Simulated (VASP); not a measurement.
# How long does r²SCAN take for SmNi2Si2?

The system is a crystal of composition SmNi2Si2. A run at the r²SCAN level (5 atoms, 6×6×6 k mesh) needed 42 min in VASP, with 1 MPI rank on an Intel Xeon.

Cell: 5 atoms, space group I4/mmm, edges of 5.637 Å, angles of 137.9°, 137.9° and 61.1°, 15.94 Å³ per atom. Single points with forces, stress and populations, run with VASP 6.6.1. Settings: plane waves to 600 eV with PAW (Ni, Si, Sm); a 6×6×6 k mesh; spin-polarised. Each run used 1 MPI rank on an Intel Xeon Platinum 8488C (Sapphire Rapids).

| Method | Gap (eV) | Pressure (GPa) | Largest force (eV/Å) | Net moment (μB) | Wall time |
| --- | --- | --- | --- | --- | --- |
| PBE | none | −1.4 | 0.041 | 5.81 | 9.7 min |
| PBEsol | none | −6.1 | 0.115 | 5.78 | 12 min |

No cost ratio is given, because of possibly different states.

Another cell: 5 atoms, space group I4/mmm, edges of 5.540 Å, angles of 137.9°, 137.9° and 61.1°, 15.13 Å³ per atom. Single point with forces and stress, computed with VASP 6.6.1. Settings: plane waves to 800 eV with PAW (Ni, Si, Sm); a 6×6×6 k mesh; no spin polarisation. r²SCAN took 42 min with 1 MPI rank on an Intel Xeon. Result: no gap, pressure 0.9 GPa, largest force 0.326 eV/Å.

The time of r²SCAN includes a first step with PBE, which took 14 min.

Each step of the r²SCAN run was launched with `mpirun -np 1 vasp_std > vasp.out`.

Each time is the wall time of a single run on a host shared with other jobs, which makes it rough. Some runs may not have reached the lowest state. Results belong to these settings; their convergence is not shown here.
